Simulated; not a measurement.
# How long does PBE0 take for C4H6ClGeN?

C4H6ClGeN (SMILES Clc1cc[n]([GeH3])c1) has 13 atoms, and is taken here as neutral and with spin multiplicity 3, which need not be its ground state. A run at the PBE0/def2-SVPD level (213 basis functions) took 32 s, on 2 threads of an Arm Neoverse V2. Every run below took under a minute.

Neighbour distances include: Ge–N 1.88 Å, C–Cl 1.73 Å, C–N 1.38 Å, C–C 1.38 to 1.42 Å. Single point, computed with an electronic-structure code. Settings: def2-SVPD (213 functions); unrestricted. PBE0 took 32 s on 2 threads of an Arm Neoverse V2. Result: energy −2746.62887 hartree.

Another geometry was used too. Neighbour distances include: Ge–N 1.84 Å, C–Cl 1.72 Å, C–N 1.37 Å, C–C 1.36 to 1.41 Å. Single point, computed with an electronic-structure code. Settings: def2-SVP (150 functions); unrestricted; no search from other starts. r²SCAN-D4 took 8.7 s on 2 threads of an Arm Neoverse V2. Result: energy −2747.10776 hartree.

The PBE0/def2-SVPD run was launched with `dft run input.yaml --threads 2 --pin off --max-ram 5220MiB --events-out events.jsonl --progress --plain --runs-dir runs`.

Times are wall-clock times, each measured once on a host shared with other jobs, which makes it rough. The program was a development build of December 2026, and later builds may differ in speed. Unless noted, its times include a search for a lower state from other starts. Results belong to these settings; their convergence is not shown here.
